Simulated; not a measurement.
What PBE and HSE06 cost for Hf8O16

The system is a slab of composition Hf8O16. A run at the HSE06 level (24 atoms, 4×4×1 k mesh) took 59 s, on one NVIDIA H100 GPU and 4 threads of an AMD EPYC 7R13 (Zen 3).

Cell: 24 atoms, edges of 6.800, 7.340 and 19.686 Å, angles of 90°, 90° and 63.6°. Single points, run with an electronic-structure code. Settings: plane waves to 420 eV with PAW (an earlier set); no spin polarisation. Hardware for each run: one NVIDIA H100 GPU and 4 threads of an AMD EPYC 7R13 (Zen 3).

Method  k mesh  Gap (eV)  Largest force (eV/Å)  Wall time  Notes
PBE     8×6×1   3.92      0.007                 14 s       also forces
HSE06   4×4×1   5.39      –                     59 s

No cost ratio is given, since the runs differ in settings.

Another structure of this composition, at the start: 24 atoms, edges of 5.116, 5.177 and 24.015 Å, angles of 90°. Relaxation of the atoms, run with an electronic-structure code. Settings: plane waves to 500 eV with PAW (an earlier set); a 4×4×1 k mesh; no spin polarisation. r²SCAN took 3.8 min on 4 threads of an Intel Xeon 6975P-C (Granite Rapids). Result: gap 3.40 eV.

The r²SCAN run was launched with:
    dft run input.yaml --threads 4 --pin off --max-ram 11264MiB --backend cpu --events-out ev --progress --plain --runs-dir out

Each time is the wall time of a single run on a host shared with other jobs, which makes it rough. Other jobs may have used the GPU too. The program was a development build of December 2026, and later builds may differ in speed. Gaps lie between the cell's highest filled and lowest empty level on the k mesh. Results belong to these settings; their convergence is not shown here.
